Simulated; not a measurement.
The cost of calculations on Li64ZnO32

The system is a supercell of composition Li64ZnO32. A run at the HSE06 level (97 atoms, 1×1×1 shifted k mesh) needed 20 s, on one NVIDIA GB300 GPU and 8 threads of an Arm Neoverse V2. Every run below took under a minute.

Cell: 97 atoms, edges of 9.160 Å, angles of 90°, 7.92 Å³ per atom. Single points with forces, populations and analysis of states, run with an electronic-structure code. Settings: a 1×1×1 shifted k mesh; no spin polarisation; symmetry off. Each run used one NVIDIA GB300 GPU and 8 threads of an Arm Neoverse V2.

Method  Basis        Gap (eV)  Largest force (eV/Å)  Wall time
r²SCAN  PAW, 500 eV  2.93      0.118                 5.0 s
HSE06   PAW, 420 eV  3.40      0.101                 20 s

No cost ratio is given, since the runs differ in settings.

The HSE06 run was launched with:
    dft run in.yaml --threads 8 --pin off --max-ram 118750MiB --runs-dir r --events-out ev --progress --plain --backend cuda --devices 0,

Times are wall-clock times, each measured once on a host shared with other jobs, which makes it rough. Other jobs may have used the GPU too. The times of the program are those of a development build of December 2026. Gaps lie between the cell's highest filled and lowest empty level on the k mesh. The results hold for the settings shown, and need not be converged.
